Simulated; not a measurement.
# Timings for C6H6N2: HF and r²SCAN

C6H6N2 (SMILES C#Cc1ccn(N)c1) has 14 atoms, and is taken here as neutral and with spin multiplicity 1. A run at the r²SCAN-D4/def2-SVP level (142 basis functions) took 6.6 s, on 2 threads of an Intel Xeon at 2.5 GHz (Skylake/Cascade Lake). Every run below took under ten seconds.

Neighbour distances include: N–N 1.39 Å, C–N 1.36 Å, C–C 1.20 to 1.42 Å, N–H 1.02 Å. Single points, computed with an electronic-structure code. Each run used 2 threads of an Intel Xeon at 2.5 GHz (Skylake/Cascade Lake).
- r²SCAN-D4 (def2-SVP, 142 functions; no search from other starts): 6.6 s; energy −341.18936 hartree, HOMO–LUMO gap 4.77 eV
- HF (STO-3G, 46 functions): 1.6 s; energy −335.24610 hartree

No ratio is drawn from the two times, since the runs differ in settings.

The r²SCAN-D4/def2-SVP run was launched with `dft run input.yaml --threads 2 --pin off --max-ram 5220MiB --events-out events.jsonl --progress --plain --runs-dir runs`.

Times are wall-clock times, each measured once on a shared host, where other jobs can slow it. The times of the program are those of a development build of December 2026. Unless noted, its times include a search for a lower state from other starts. The results hold for the settings shown, and need not be converged.
